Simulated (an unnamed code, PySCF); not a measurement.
The cost of calculations on BSiH4

BSiH4 has 6 atoms, and is taken here with a charge of −1 and with spin multiplicity 3, which need not be its ground state. A run at the CCSD(T)/ma-def2-TZVP level (100 basis functions) took 78 s in PySCF, on 1 thread of an Arm Neoverse V2.

Neighbour distances: B–Si 1.93 Å, Si–H 1.49 Å, B–H 1.21 Å. Single points, run with PySCF 2.14.0 (with in-house routines). Settings: ma-def2-TZVP (100 functions); unrestricted. Hardware for each run: 1 thread of an Arm Neoverse V2.

Method        Energy (hartree)  Correlation energy (hartree)  Wall time  Notes
HF            −315.85646        –                             0.60 s     density fitting
ωB97X-D3(BJ)  −316.71235        –                             2.3 s      density fitting
MP2           −316.07899        −0.22253                      2.6 s      6 frozen orbitals
CCSD(T)       −316.12827        −0.27181                      78 s       6 frozen orbitals

No ratio to HF is drawn for ωB97X-D3(BJ), MP2 or CCSD(T), because of different settings or a very short run. The highest filled level lies above zero in at least one run, where the extra charge is then held only by the finite basis. MP2 gives 82 % of the correlation energy of CCSD(T).

Another geometry was used too. Neighbour distances: B–Si 1.87 Å, Si–H 1.51 Å, B–H 1.22 Å. Single point, run with the unnamed code. Settings: def2-SVPD (76 functions); unrestricted; no search from other starts; r²SCAN-D4. Result: energy −316.49573 hartree.

The highest filled level lies above zero in at least one run, where the extra charge is then held only by the finite basis.

The r²SCAN-D4/def2-SVPD run was launched with:
    dft run input.yaml --threads 1 --pin off --max-ram 2610MiB --events-out events.jsonl --progress --plain --runs-dir runs

Each time is the wall time of a single run on a host shared with other jobs, which makes it rough. The unnamed code was a development build of December 2026. Results belong to these settings; their convergence is not shown here.
